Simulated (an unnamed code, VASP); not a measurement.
# How long does HSE06 take for K8Zn8F24?

The system is a supercell of composition K8Zn8F24. A run at the HSE06 level (40 atoms, 1×1×1 shifted k mesh) took 67 s in the unnamed code, on 8 threads of an Intel Xeon Platinum 8259CL (Cascade Lake).

Cell: 40 atoms, edges of 8.105 Å, angles of 90°, 13.31 Å³ per atom. Single point with forces, populations and analysis of states, run with the unnamed code. Settings: plane waves to 420 eV with PAW; a 1×1×1 shifted k mesh; no spin polarisation; symmetry off. HSE06 took 67 s on 8 threads of an Intel Xeon Platinum 8259CL (Cascade Lake). Result: gap 6.91 eV, largest force 0.074 eV/Å.

Starting cell: 40 atoms, edges of 8.105 Å, angles of 90°, 13.31 Å³ per atom. Its atoms' positions may differ from those above. Relaxation of the atoms, computed with VASP 6.6.1. Settings: plane waves to 520 eV with PAW (F, K_sv, Zn); a 1×1×1 shifted k mesh; no spin polarisation; symmetry off. PBEsol result: gap 4.32 eV.

The HSE06 run was launched with `dft run in.yaml --threads 8 --pin off --max-ram 13300MiB --runs-dir r --events-out ev --progress --plain`.

Each time is the wall time of a single run on a host shared with other jobs, which makes it rough. The unnamed code was a development build of December 2026, and later builds may differ in speed. Gaps lie between the cell's highest filled and lowest empty level on the k mesh. The 1×1×1 mesh is coarse, and a denser one would cost more. The results hold for the settings shown, and need not be converged.
